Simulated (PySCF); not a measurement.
# How long does CAM-B3LYP take for Ir2H6?

Ir2H6 has 8 atoms, and is taken here as neutral and with spin multiplicity 3, which need not be its ground state. A run at the CAM-B3LYP level (94 basis functions) needed 11 s in PySCF, on 2 threads of an Arm Neoverse V1, building on an earlier run. Every run below took under a minute.

Neighbour distances: Ir–Ir 2.44 Å, Ir–H 1.54 to 1.60 Å. Single points with forces, run with PySCF 2.14.0. Settings: Ir def2-SVP with ECP60, H def2-SVP (94 functions); unrestricted; density fitting; started from an earlier run. Hardware for each run: 2 threads of an Arm Neoverse V1.

| Method | Energy (hartree) | Wall time |
| --- | --- | --- |
| BLYP | −212.17888 | 7.8 s |
| HF | −210.21010 | 3.1 s |
| CAM-B3LYP | −212.06242 | 11 s |
| TPSSh | −212.16337 | 15 s |

No ratio to BLYP is drawn for CAM-B3LYP or TPSSh, because of a start from an earlier run.

The CAM-B3LYP run was launched with `OMP_NUM_THREADS=2 python run.py`.

Times are wall-clock times, each measured once on a shared host, where other jobs can slow it. Results belong to these settings; their convergence is not shown here.
